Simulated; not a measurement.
# What PBE and RPA@PBE cost for C15H18Cl3CrO6

C15H18Cl3CrO6 has 43 atoms, and is taken here as neutral and with spin multiplicity 2. A run at the RPA@PBE/def2-SVP level (469 basis functions) needed 18 s, on one NVIDIA H100 GPU and 2 threads of an AMD EPYC 7R13 (Zen 3), building on an earlier run. Every run below took under a minute.

Neighbour distances include: Cr–O 1.92 to 1.94 Å, C–Cl 1.76 Å, C–O 1.28 Å, C–C 1.42 to 1.51 Å. Single points, computed with an electronic-structure code. Settings: unrestricted; no search from other starts; started from an earlier run. Each run used one NVIDIA H100 GPU and 2 threads of an AMD EPYC 7R13 (Zen 3).

| Method | Basis | Energy (hartree) | Correlation energy (hartree) | Wall time | Notes |
| --- | --- | --- | --- | --- | --- |
| PBE-D4 | def2-TZVP (915 functions) | −3457.55358 | – | 15 s | density fitting |
| B97M-V | def2-TZVP (915 functions) | −3458.78855 | – | 51 s | density fitting |
| r²SCAN-D4 | def2-TZVP (915 functions) | −3458.86016 | – | 19 s | density fitting |
| HF | def2-TZVP (915 functions) | −3450.04955 | – | 20 s | density fitting |
| BHLYP-D4 | def2-TZVP (915 functions) | −3458.89630 | – | 31 s | density fitting |
| PBE0-D4 | def2-TZVP (915 functions) | −3457.68101 | – | 21 s | density fitting |
| MP2 | def2-SVP (469 functions) | −3452.03187 | −3.77064 | 15 s | 41 frozen orbitals |
| RPA@PBE | def2-SVP (469 functions) | −3453.92224 | −6.06377 | 18 s | 41 frozen orbitals |

No ratio to PBE-D4/def2-TZVP is drawn for the higher levels, because of different settings or a start from an earlier run. ⟨S²⟩ of the unrestricted determinant reaches 1.76, against 0.75 for a pure spin state.

The RPA@PBE/def2-SVP run was launched with `dft run in.yaml --threads 2 --pin off --events-out ev --progress --plain --max-ram 32768MiB --backend cuda --devices 0, --max-vram 18GiB`.

Each time is the wall time of a single run on a host shared with other jobs, which makes it rough. Other jobs may have used the GPU too. The times of the program are those of a development build of December 2026. The results hold for the settings shown, and need not be converged.
